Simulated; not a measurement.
How long does r²SCAN take for C2BMg?

C2BMg has 4 atoms, and is taken here with a charge of +1 and with spin multiplicity 1. A run at the r²SCAN-D4/def2-SVP level (60 basis functions) finished in 2.1 s, on 1 thread of an Arm Neoverse V1.

Neighbour distances: Mg–C 2.11 Å, C–C 1.23 Å, B–C 1.43 Å. Single points, computed with an electronic-structure code. Each one ran with 1 thread of an Arm Neoverse V1.

Method     Basis                    Energy (hartree)  Wall time  Notes
r²SCAN-D4  def2-SVP (60 functions)  −300.41052        2.1 s      no search from other starts
HF         STO-3G (24 functions)    −295.89352        0.14 s

No cost ratio is given, since the runs differ in settings.

The r²SCAN-D4/def2-SVP run was launched with:
    dft run input.yaml --threads 1 --pin off --max-ram 2610MiB --events-out events.jsonl --progress --plain --runs-dir runs

Each time is the wall time of a single run on a shared host, where other jobs can slow it. The program was a development build of December 2026, and later builds may differ in speed. Unless noted, its times include a search for a lower state from other starts. The results hold for the settings shown, and need not be converged.
